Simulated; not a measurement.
# AlB12: results and run times by method

AlB12 has 13 atoms, and is taken here with a charge of −1 and with spin multiplicity 5, which need not be its ground state. A run at the MP2/def2-SVPD level (264 basis functions) took 28 s, on 4 threads of an Arm Neoverse V1, building on an earlier run. Every run below took under five minutes.

Neighbour distances: Al–B 2.06 to 2.38 Å, B–B 1.55 to 1.88 Å. Single points, computed with an electronic-structure code. Settings: unrestricted; no search from other starts. Each one ran with 4 threads of an Arm Neoverse V1.

| Method | Basis | Energy (hartree) | Correlation energy (hartree) | Wall time | Notes |
| --- | --- | --- | --- | --- | --- |
| PBE-D4 | def2-TZVPD (487 functions) | −539.94723 | – | 34 s | started from an earlier run |
| r²SCAN-D4 | def2-TZVPD (487 functions) | −540.31354 | – | 68 s | started from an earlier run |
| HF | STO-3G (69 functions) | −530.74880 | – | 1.9 s |  |
| PBE0-D4 | def2-TZVPD (487 functions) | −539.99413 | – | 1.8 min | started from an earlier run |
| MP2 | def2-SVPD (264 functions) | −538.53597 | −1.09189 | 28 s | 17 frozen orbitals; started from an earlier run |

No ratio to PBE-D4/def2-TZVPD is drawn for r²SCAN-D4/def2-TZVPD, PBE0-D4/def2-TZVPD or MP2/def2-SVPD, because of different settings or a start from an earlier run. The highest filled level lies above zero in at least one run, where the extra charge is then held only by the finite basis. ⟨S²⟩ of the unrestricted determinant reaches 6.29, against 6.00 for a pure spin state.

The MP2/def2-SVPD run was launched with `dft run in.yaml --threads 4 --pin off --events-out ev --progress --plain --max-ram 6963MiB`.

Times are wall-clock times, each measured once on a shared host, where other jobs can slow it. The times of the program are those of a development build of December 2026. Results belong to these settings; their convergence is not shown here.
